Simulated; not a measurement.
# How long does B3LYP take for CH6BClO?

CH6BClO has 10 atoms, and is taken here as neutral and with spin multiplicity 1. A geometry optimisation at the B3LYP-D4/6-31G* level (76 basis functions) finished in 29 s, on 1 thread of an Intel Xeon at 2.6 GHz (Ice Lake). Every run below took under a minute.

Neighbour distances at the start include: B–Cl 1.77 Å, B–O 1.38 Å, O–H 0.97 Å, C–H 1.09 to 1.10 Å. No bond of normal length joins BH2OCl and CH4, which come within 2.22 Å. Geometry optimisation, computed with an electronic-structure code. Settings: 6-31G* (76 functions). B3LYP-D4 took 29 s on 1 thread of an Intel Xeon at 2.6 GHz (Ice Lake). Result: energy −602.08556 hartree, dipole 2.75 D.

Neighbour distances at the start include: B–Cl 1.78 Å, B–O 1.39 Å, O–H 0.97 Å, C–H 1.10 to 1.11 Å. No bond of normal length joins BH2OCl and CH4, which come within 2.16 Å. Geometry optimisation, computed with an electronic-structure code. Settings: def2-SVP (90 functions). revPBE took 48 s on 2 threads of an Arm Neoverse V2. Result: energy −601.69762 hartree, dipole 2.29 D.

The B3LYP-D4/6-31G* run was launched with `dft run input.yaml --threads 1 --pin off --max-ram 2048MiB --backend cpu --events-out ev --progress --plain --runs-dir out`.

Each time is the wall time of a single run on a host shared with other jobs, which makes it rough. The times of the program are those of a development build of December 2026. Unless noted, its times include a search for a lower state from other starts. Results belong to these settings; their convergence is not shown here.
